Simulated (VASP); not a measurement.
# TlB at 3 levels of theory: results, times and hardware

The system is a crystal of composition TlB. A relaxation of cell and atoms at the r²SCANh level (2 atoms, 4×4×4 k mesh) took 11 min in VASP, with 1 MPI rank on an Intel Xeon Platinum 8375C (Ice Lake).

Starting cell: 2 atoms, space group F-43m, edges of 4.119 Å, angles of 60°, 24.70 Å³ per atom. Relaxations of cell and atoms, run with VASP 6.6.1. Settings: plane waves to 600 eV with PAW (B, Tl_d); no spin polarisation.

| Method | k mesh | Relaxed volume (Å³/atom) | Gap (eV) | Wall time | Hardware | Notes |
| --- | --- | --- | --- | --- | --- | --- |
| PBE | 6×6×6 | 20.45 | none | 27 s | 1 MPI rank, AMD EPYC 9R45 (Zen 5) |  |
| r²SCAN | 8×8×8 | 20.17 | none | 4.9 min | 1 MPI rank, Intel Xeon Platinum 8375C (Ice Lake) |  |
| r²SCANh | 4×4×4 | 20.25 | none | 11 min | 1 MPI rank, Intel Xeon Platinum 8375C (Ice Lake) | PRECFOCK = Fast |

No ratio to PBE is drawn for r²SCAN or r²SCANh, since the runs differ in hardware and settings. The time of r²SCANh includes a first step with PBE, which took 7.3 s.

Each step of the r²SCANh run was launched with `mpirun -np 1 vasp_std > vasp.out`.

Times are wall-clock times, each measured once on a shared host, where other jobs can slow it. The 4×4×4 mesh is coarse, and a denser one would cost more. Results belong to these settings; their convergence is not shown here.
